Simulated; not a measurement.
# Timings for C2H7GeNSi: r²SCAN and PBE0

C2H7GeNSi (SMILES C#C[SiH](N)[GeH3]) has 12 atoms, and is taken here as neutral and with spin multiplicity 3, which need not be its ground state. A run at the PBE0/def2-SVPD level (178 basis functions) needed 15 s, on 2 threads of an AMD EPYC 9R45 (Zen 5). Every run below took under a minute.

Neighbour distances include: Ge–Si 2.40 Å, Si–N 1.74 Å, Si–C 1.84 Å, C–C 1.22 Å. Single point, computed with an electronic-structure code. Settings: def2-SVPD (178 functions); unrestricted. PBE0 took 15 s on 2 threads of an AMD EPYC 9R45 (Zen 5). Result: energy −2500.46580 hartree.

Another geometry was used too. Neighbour distances include: Ge–Si 2.34 Å, Si–N 1.72 Å, Si–C 1.85 Å, C–C 1.20 Å. Single point, computed with an electronic-structure code. Settings: def2-SVP (127 functions); unrestricted; no search from other starts. r²SCAN-D4 took 4.5 s on 2 threads of an AMD EPYC 9R45 (Zen 5). Result: energy −2500.88086 hartree.

The PBE0/def2-SVPD run was launched with `dft run input.yaml --threads 2 --pin off --max-ram 5220MiB --events-out events.jsonl --progress --plain --runs-dir runs`.

Each time is the wall time of a single run on a shared host, where other jobs can slow it. The program was a development build of December 2026, and later builds may differ in speed. Unless noted, its times include a search for a lower state from other starts. The results hold for the settings shown, and need not be converged.
